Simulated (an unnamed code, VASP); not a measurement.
# HfTl2F6: results and run times by method

The system is a crystal of composition HfTl2F6. A run at the HSE06 level (9 atoms, 4×4×4 k mesh) needed 4.1 min in the unnamed code, on 4 threads of an Arm Neoverse N1.

Cell: 9 atoms, space group Fm-3m, edges of 6.180 Å, angles of 60°, 18.54 Å³ per atom. Single points with forces, stress and bands on a path, computed with the unnamed code. Settings: no spin polarisation. Hardware for each run: 4 threads of an Arm Neoverse N1.
- PBE (plane waves to 420 eV with PAW; 6×6×6 mesh): 9.4 s; gap 4.80 eV, pressure 3.0 GPa, largest force 0.321 eV/Å
- r²SCAN (plane waves to 500 eV with PAW; 6×6×6 mesh): 12 s; gap 5.28 eV, pressure 0.0 GPa, largest force 0.002 eV/Å
- HSE06 (plane waves to 420 eV with PAW; 4×4×4 mesh; also fields on a grid): 4.1 min; gap 6.03 eV, pressure 1.4 GPa, largest force 0.087 eV/Å
- PBE0 (plane waves to 420 eV with PAW; 4×4×4 mesh; also fields on a grid): 4.2 min; gap 6.75 eV, pressure 1.4 GPa, largest force 0.079 eV/Å

No ratio to PBE is drawn for r²SCAN, HSE06 or PBE0, since the runs differ in settings.

Starting cell: 9 atoms, space group Fm-3m, edges of 6.393 Å, angles of 60°, 20.53 Å³ per atom. Relaxation of cell and atoms, computed with VASP 6.6.1. Settings: plane waves to 600 eV with PAW (F, Hf_pv, Tl_d); a 4×4×4 k mesh; no spin polarisation; r²SCAN. Result: relaxed volume 18.22 Å³/atom, gap 5.27 eV.

r²SCAN includes a first step with PBE.

The HSE06 run was launched with `dft run input.yaml --threads 4 --pin off --max-ram 5529MiB --backend cpu --events-out ev --progress --plain --runs-dir out`.

Times are wall-clock times, each measured once on a host shared with other jobs, which makes it rough. The times of the unnamed code are those of a development build of December 2026. Gaps are read on the k mesh, which can miss the band edges. Results belong to these settings; their convergence is not shown here.
